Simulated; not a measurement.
# How long does CCSD(T) take for LiZnHO2?

LiZnHO2 has 5 atoms, and is taken here as neutral and with spin multiplicity 1. A run at the CCSD(T)/def2-TZVPP level (159 basis functions) took 42 s, on 2 threads of an Arm Neoverse V2.

Neighbour distances: Zn–O 1.76 to 1.88 Å, Li–Zn 2.31 Å, Li–O 1.79 to 2.01 Å, O–H 0.96 Å. Single points, computed with an electronic-structure code. Settings: def2-TZVPP (159 functions). Hardware for each run: 2 threads of an Arm Neoverse V2.

| Method | Energy (hartree) | Correlation energy (hartree) | HOMO–LUMO gap (eV) | Wall time | Notes |
| --- | --- | --- | --- | --- | --- |
| PBE-D4 | −1937.63108 | – | – | 1.8 s |  |
| r²SCAN-D4 | −1937.97972 | – | – | 3.7 s |  |
| B3LYP-D4 | −1938.13271 | – | – | 2.4 s |  |
| PBE0-D4 | −1937.63698 | – | 3.72 | 2.3 s |  |
| ωB97M-V | −1937.92078 | – | – | 8.5 s |  |
| CCSD(T) | −1936.67651 | −1.03998 | – | 42 s | 11 frozen orbitals |

At the same numerical settings on the same kind of machine, r²SCAN-D4 took about 2.1 times as long as PBE-D4, ωB97M-V about 4.9 times and CCSD(T) about 24 times.

The CCSD(T) run was launched with `dft run in.yaml --threads 2 --pin off --events-out ev --progress --plain --max-ram 4352MiB`.

Each time is the wall time of a single run on a shared host, where other jobs can slow it. The program was a development build of December 2026, and later builds may differ in speed. Unless noted, its times include a search for a lower state from other starts. Results belong to these settings; their convergence is not shown here.
